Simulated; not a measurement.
# C4H4NO at 3 levels of theory: results, times and hardware

C4H4NO (SMILES CC=C([O-])C#N) has 10 atoms, and is taken here with a charge of −1 and with spin multiplicity 1. A run at the CCSD(T)/def2-SVPD level (155 basis functions) took 27 s, on 4 threads of an Arm Neoverse V2. Every run below took under a minute.

Neighbour distances: C–O 1.27 Å, C–N 1.16 Å, C–C 1.38 to 1.50 Å, C–H 1.09 to 1.11 Å. Single points, computed with an electronic-structure code. Each one ran with 4 threads of an Arm Neoverse V2.

| Method | Basis | Energy (hartree) | Correlation energy (hartree) | Wall time | Notes |
| --- | --- | --- | --- | --- | --- |
| MP2 | def2-TZVPPD (293 functions) | −284.29693 | −1.08573 | 5.7 s | 6 frozen orbitals |
| CCSD(T) | def2-SVPD (155 functions) | −283.88456 | −0.98868 | 27 s | 6 frozen orbitals |

No ratio is drawn from the two times, since the runs differ in settings.

Another geometry was used too. Neighbour distances: C–O 1.27 Å, C–N 1.15 Å, C–C 1.37 to 1.50 Å, C–H 1.08 to 1.10 Å. Single point, run with an electronic-structure code. Settings: def2-SVPD (155 functions); no search from other starts. r²SCAN-D4 took 1.4 s on 4 threads of an Arm Neoverse V2. Result: energy −284.46258 hartree.

The CCSD(T)/def2-SVPD run was launched with `dft run input.yaml --threads 4 --pin off --max-ram 7830MiB --events-out events.jsonl --progress --plain --runs-dir runs`.

Each time is the wall time of a single run on a host shared with other jobs, which makes it rough. The times of the program are those of a development build of December 2026. Unless noted, its times include a search for a lower state from other starts. The results hold for the settings shown, and need not be converged.
